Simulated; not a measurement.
# How long does LC-ωPBE take for C3H9FSn?

C3H9FSn has 14 atoms, and is taken here with a charge of +1 and with spin multiplicity 2. A run at the LC-ωPBE/ANO-RCC-VTZP level (314 basis functions) took 52 s, on 4 threads of an Arm Neoverse V2. Every run below took under a minute.

Neighbour distances: Sn–F 1.94 Å, Sn–C 2.13 Å, C–H 1.09 Å. Single point with forces, computed with an electronic-structure code. Settings: ANO-RCC-VTZP (314 functions); unrestricted; no search from other starts. LC-ωPBE took 52 s on 4 threads of an Arm Neoverse V2. Result: energy −6395.42454 hartree.

Another geometry was used too. Neighbour distances: Sn–F 1.96 Å, Sn–C 2.11 to 2.17 Å, C–H 0.99 to 1.13 Å. The geometry need not be a minimum. Single point, run with an electronic-structure code. Settings: def2-TZVPD (288 functions); unrestricted; core potential. SVWN5 took 11 s on 4 threads of an Arm Neoverse V2. Result: energy −431.50670 hartree.

The LC-ωPBE/ANO-RCC-VTZP run was launched with `dft run in.yaml --threads 4 --pin off --events-out ev --progress --plain --max-ram 11315MiB`.

Times are wall-clock times, each measured once on a host shared with other jobs, which makes it rough. The program was a development build of December 2026, and later builds may differ in speed. Unless noted, its times include a search for a lower state from other starts. The results hold for the settings shown, and need not be converged.
